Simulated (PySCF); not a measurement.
# How long does PBE0 take for C7H13NSi?

C7H13NSi (SMILES CC#C[Si]1(N(C)C)CC1) has 22 atoms, and is taken here as neutral and with spin multiplicity 1. An NMR calculation at the PBE0/pcSseg-1 level (225 basis functions) needed 46 s in PySCF, on 1 thread of an Arm Neoverse V1. Every run below took under five minutes.

Neighbour distances include: Si–N 1.72 Å, Si–C 1.82 to 1.85 Å, C–N 1.44 Å, C–C 1.22 to 1.55 Å. NMR calculations, computed with PySCF 2.14.0 (with in-house routines). Settings: pcSseg-1 (225 functions); density fitting. Each one ran with 1 thread of an Arm Neoverse V1.

| Method | Mean C shielding (ppm) | Mean H shielding (ppm) | HOMO–LUMO gap (eV) | Wall time | Notes |
| --- | --- | --- | --- | --- | --- |
| PBE0 | 143.2 | 29.36 | 6.41 | 46 s | continuum solvent, tetrahydrofuran |
| ωB97X-D | 143.5 | 29.60 | 10.03 | 59 s |  |

No cost ratio is given, since the runs differ in settings.

Each time is the wall time of a single run on a host shared with other jobs, which makes it rough. Results belong to these settings; their convergence is not shown here.
